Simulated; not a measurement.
# C2HGaO at 2 levels of theory: results, times and hardware

C2HGaO (SMILES [CH-]1[C]2[O][Ga]12) has 5 atoms, and is taken here with a charge of −1 and with spin multiplicity 2. A run at the r²SCAN-D4/def2-SVPD level (109 basis functions) needed 4.8 s, on 2 threads of an Arm Neoverse V1. Every run below took under ten seconds.

Neighbour distances include: Ga–O 1.95 Å, Ga–C 2.09 to 2.28 Å, C–O 1.37 Å, C–C 1.35 Å. Single points, run with an electronic-structure code. Settings: unrestricted. Each run used 2 threads of an Arm Neoverse V1.

| Method | Basis | Energy (hartree) | Wall time | Notes |
| --- | --- | --- | --- | --- |
| r²SCAN-D4 | def2-SVPD (109 functions) | −2076.40640 | 4.8 s | no search from other starts |
| HF | STO-3G (34 functions) | −2050.01554 | 2.7 s |  |

No cost ratio is given, since the runs differ in settings. ⟨S²⟩ of the unrestricted determinant reaches 2.10, against 0.75 for a pure spin state.

The r²SCAN-D4/def2-SVPD run was launched with `dft run input.yaml --threads 2 --pin off --max-ram 4350MiB --events-out events.jsonl --progress --plain --runs-dir runs`.

Times are wall-clock times, each measured once on a host shared with other jobs, which makes it rough. The program was a development build of December 2026, and later builds may differ in speed. Unless noted, its times include a search for a lower state from other starts. The results hold for the settings shown, and need not be converged.
